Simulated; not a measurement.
What HF and r²SCAN cost for C2H8SiZn

C2H8SiZn has 12 atoms, and is taken here as neutral and with spin multiplicity 1. A run at the r²SCAN-D4/def2-SVP level (117 basis functions) needed 2.6 s, on 2 threads of an Arm Neoverse V1. Every run below took under ten seconds.

Neighbour distances: Zn–Si 2.72 Å, Si–C 1.91 Å, Si–H 1.48 to 1.49 Å, C–H 1.09 Å. Single points, computed with an electronic-structure code. Each run used 2 threads of an Arm Neoverse V1.

Method     Basis                     Energy (hartree)  Wall time  Notes
r²SCAN-D4  def2-SVP (117 functions)  −2149.39216       2.6 s      no search from other starts
HF         STO-3G (45 functions)     −2122.23646       1.1 s

No cost ratio is given, since the runs differ in settings.

The r²SCAN-D4/def2-SVP run was launched with:
    dft run input.yaml --threads 2 --pin off --max-ram 4350MiB --events-out events.jsonl --progress --plain --runs-dir runs

Each time is the wall time of a single run on a shared host, where other jobs can slow it. The program was a development build of December 2026, and later builds may differ in speed. Unless noted, its times include a search for a lower state from other starts. The results hold for the settings shown, and need not be converged.
